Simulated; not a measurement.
What PBE and r²SCAN cost for La2YN3

The system is a crystal of composition La2YN3. A run at the r²SCAN level (6 atoms, 10×10×10 k mesh) finished in 27 s, on 2 threads of an Arm Neoverse V2. Every run below took under a minute.

Cell: 6 atoms, space group I4/mmm, edges of 8.264 Å, angles of 154.5°, 154.5° and 36.4°, 17.45 Å³ per atom. Single points with forces, stress and bands on a path, run with an electronic-structure code. Settings: a 10×10×10 k mesh; no spin polarisation. Each run used 2 threads of an Arm Neoverse V2.

Method  Basis        Gap (eV)  Pressure (GPa)  Largest force (eV/Å)  Wall time
PBE     PAW, 420 eV  none      0.5             0.019                 10 s
r²SCAN  PAW, 500 eV  0.12      0.0             0.000                 27 s

No ratio is drawn from the two times, since the runs differ in settings.

The r²SCAN run was launched with:
    dft run input.yaml --threads 2 --pin off --max-ram 3686MiB --backend cpu --events-out ev --progress --plain --runs-dir out

Each time is the wall time of a single run on a host shared with other jobs, which makes it rough. The program was a development build of December 2026, and later builds may differ in speed. Gaps are read on the k mesh, which can miss the band edges. Results belong to these settings; their convergence is not shown here.
